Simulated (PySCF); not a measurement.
# COY at 2 levels of theory: results, times and hardware

COY has 3 atoms, and is taken here with a charge of +3 and with spin multiplicity 1. A run at the B3LYP level (59 basis functions) finished in 0.90 s in PySCF, on 2 threads of an Intel Xeon Platinum 8559C (Emerald Rapids), building on an earlier run.

Neighbour distances: Y–C 2.51 Å, C–O 1.11 Å. Single points with forces, computed with PySCF 2.14.0. Settings: Y def2-SVP with ECP28, C def2-SVP, O def2-SVP (59 functions); density fitting; started from an earlier run. Hardware for each run: 2 threads of an Intel Xeon Platinum 8559C (Emerald Rapids).
- B3LYP: 0.90 s; energy −150.11507 hartree, HOMO–LUMO gap 6.49 eV
- CAM-B3LYP: 1.1 s; energy −150.02530 hartree, HOMO–LUMO gap 9.72 eV

No ratio is drawn from the two times, because of a start from an earlier run.

The B3LYP run was launched with `OMP_NUM_THREADS=2 python run.py`.

Each time is the wall time of a single run on a host shared with other jobs, which makes it rough. Results belong to these settings; their convergence is not shown here.
